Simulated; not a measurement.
# Timings for SrPdO2: PBE and r²SCAN

The system is a crystal of composition SrPdO2. A run at the r²SCAN level (8 atoms, 6×6×6 k mesh) needed 3.3 min, on 1 thread of an Intel Xeon Platinum 8259CL (Cascade Lake), building on an earlier run.

Cell: 8 atoms, space group C2/c, edges of 5.091, 5.091 and 5.789 Å, angles of 101.4°, 101.4° and 105.7°, 17.07 Å³ per atom. Single points, computed with an electronic-structure code. Settings: no spin polarisation. Hardware for each run: 1 thread of an Intel Xeon Platinum 8259CL (Cascade Lake).
- PBE (plane waves to 420 eV with PAW; 4×4×4 mesh; also forces and stress): 11 s; gap 1.48 eV, pressure 0.0 GPa
- r²SCAN (plane waves to 500 eV with PAW; 6×6×6 mesh; started from an earlier run; also bands on a path): 3.3 min; gap 1.80 eV

No cost ratio is given, since the runs differ in settings.

The r²SCAN run was launched with `dft run input.yaml --threads 1 --pin off --max-ram 2560MiB --backend cpu --events-out ev --progress --plain --runs-dir out`.

Times are wall-clock times, each measured once on a shared host, where other jobs can slow it. The times of the program are those of a development build of December 2026. Gaps are read on the k mesh, which can miss the band edges. The results hold for the settings shown, and need not be converged.
